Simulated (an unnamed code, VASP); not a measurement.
# Ca3Al2Ge2 at 2 levels of theory: results, times and hardware

The system is a crystal of composition Ca3Al2Ge2. A run at the r²SCAN level (7 atoms, 7×7×7 k mesh) finished in 19 min in VASP, with 1 MPI rank on an Intel Xeon.

Starting cell: 7 atoms, space group Immm, edges of 10.062 Å, angles of 156°, 152.5° and 36.9°, 27.35 Å³ per atom. Relaxation of cell and atoms, run with the unnamed code. Settings: plane waves to 420 eV with PAW; a 12×12×12 k mesh; no spin polarisation; PBE. Result: relaxed volume 25.58 Å³/atom, no gap.

Another cell: 7 atoms, space group Immm, edges of 4.640, 3.914 and 9.622 Å, angles of 78.3°, 104° and 90°, 23.68 Å³ per atom. Single point with forces and stress, run with VASP 6.6.1. Settings: plane waves to 550 eV with PAW (Al, Ca_sv, Ge_d); a 7×7×7 k mesh; no spin polarisation. r²SCAN took 19 min with 1 MPI rank on an Intel Xeon. Result: no gap, pressure 4.6 GPa, largest force 1.245 eV/Å.

The forces show that the atoms are well away from equilibrium. The time of r²SCAN includes a first step with PBE, which took 6.0 min.

Each step of the r²SCAN run was launched with `mpirun -np 1 vasp_std > vasp.out`.

Each time is the wall time of a single run on a shared host, where other jobs can slow it. The unnamed code was a development build of December 2026. Results belong to these settings; their convergence is not shown here.
